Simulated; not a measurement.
# Timings for C5H5ClFN: HF and r²SCAN

C5H5ClFN (SMILES N#CC1C(F)CC1Cl) has 13 atoms, and is taken here as neutral and with spin multiplicity 1. A run at the r²SCAN-D4/def2-SVP level (141 basis functions) finished in 2.2 s, on 4 threads of an Arm Neoverse V1. Every run below took under ten seconds.

Neighbour distances include: C–Cl 1.78 Å, C–F 1.36 Å, C–N 1.14 Å, C–C 1.44 to 1.55 Å. Single points, run with an electronic-structure code. Hardware for each run: 4 threads of an Arm Neoverse V1.
- r²SCAN-D4 (def2-SVP, 141 functions; no search from other starts): 2.2 s; energy −807.66115 hartree
- HF (STO-3G, 49 functions): 0.22 s; energy −796.26699 hartree

No cost ratio is given, since the runs differ in settings.

The r²SCAN-D4/def2-SVP run was launched with `dft run input.yaml --threads 4 --pin off --max-ram 7830MiB --events-out events.jsonl --progress --plain --runs-dir runs`.

Each time is the wall time of a single run on a shared host, where other jobs can slow it. The program was a development build of December 2026, and later builds may differ in speed. Unless noted, its times include a search for a lower state from other starts. Results belong to these settings; their convergence is not shown here.
